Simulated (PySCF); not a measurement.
# The cost of calculations on C9H19B

C9H19B (SMILES CC(C)(C)C1BCCCC1) has 29 atoms, and is taken here as neutral and with spin multiplicity 1. An NMR calculation at the PBE0/pcSseg-1 level (265 basis functions) finished in 82 s in PySCF, on 1 thread of an Arm Neoverse V1. Every run below took under five minutes.

Neighbour distances: C–C 1.52 to 1.56 Å, B–C 1.56 to 1.57 Å, C–H 1.10 to 1.12 Å, B–H 1.21 Å. NMR calculations, computed with PySCF 2.14.0 (with in-house routines). Settings: pcSseg-1 (265 functions); density fitting. Hardware for each run: 1 thread of an Arm Neoverse V1.
- B97-2: 75 s; mean C shielding 151.7 ppm, mean H shielding 29.85 ppm, HOMO–LUMO gap 6.79 eV
- PBE0 (also field gradients): 82 s; mean C shielding 152.0 ppm, mean H shielding 29.73 ppm, HOMO–LUMO gap 6.99 eV

No cost ratio is given, since the runs differ in settings.

Times are wall-clock times, each measured once on a shared host, where other jobs can slow it. Results belong to these settings; their convergence is not shown here.
